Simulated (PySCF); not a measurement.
What CAM-B3LYP and PBE0 cost for C5H15AlO

C5H15AlO (SMILES CCCC[O+](C)[AlH3-]) has 22 atoms, and is taken here as neutral and with spin multiplicity 1. An NMR calculation at the PBE0/pcSseg-1 level (201 basis functions) needed 51 s in PySCF, on 1 thread of an Arm Neoverse V1. Every run below took under a minute.

Neighbour distances include: Al–O 1.99 Å, C–O 1.42 to 1.43 Å, C–C 1.51 to 1.52 Å, Al–H 1.60 to 1.61 Å. NMR calculations, run with PySCF 2.14.0 (with in-house routines). Settings: pcSseg-1 (201 functions); density fitting. Each run used 1 thread of an Arm Neoverse V1.

Method     Mean C shielding (ppm)  Mean H shielding (ppm)  HOMO–LUMO gap (eV)  Wall time  Notes
CAM-B3LYP  141.8                   28.71                   10.07               51 s
PBE0       144.0                   28.63                   7.72                51 s       also field gradients

No cost ratio is given, since the runs differ in settings.

Each time is the wall time of a single run on a host shared with other jobs, which makes it rough. The results hold for the settings shown, and need not be converged.
